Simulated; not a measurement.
What HF and r²SCAN cost for C2H4BClF

C2H4BClF (SMILES F[B+]CCCl) has 9 atoms, and is taken here with a charge of +1 and with spin multiplicity 1. A run at the r²SCAN-D4/def2-SVP level (94 basis functions) needed 3.6 s, on 2 threads of an Intel Xeon at 2.5 GHz (Skylake/Cascade Lake). Every run below took under ten seconds.

Neighbour distances include: C–Cl 1.78 Å, B–F 1.23 Å, C–C 1.58 Å, B–C 1.48 Å. Single points, computed with an electronic-structure code. Each run used 2 threads of an Intel Xeon at 2.5 GHz (Skylake/Cascade Lake).

Method     Basis                    Energy (hartree)  Wall time  Notes
r²SCAN-D4  def2-SVP (94 functions)  −662.79458        3.6 s      no search from other starts
HF         STO-3G (33 functions)    −653.94258        0.76 s

No ratio is drawn from the two times, since the runs differ in settings.

The r²SCAN-D4/def2-SVP run was launched with:
    dft run input.yaml --threads 2 --pin off --max-ram 4350MiB --events-out events.jsonl --progress --plain --runs-dir runs

Each time is the wall time of a single run on a shared host, where other jobs can slow it. The times of the program are those of a development build of December 2026. Unless noted, its times include a search for a lower state from other starts. The results hold for the settings shown, and need not be converged.
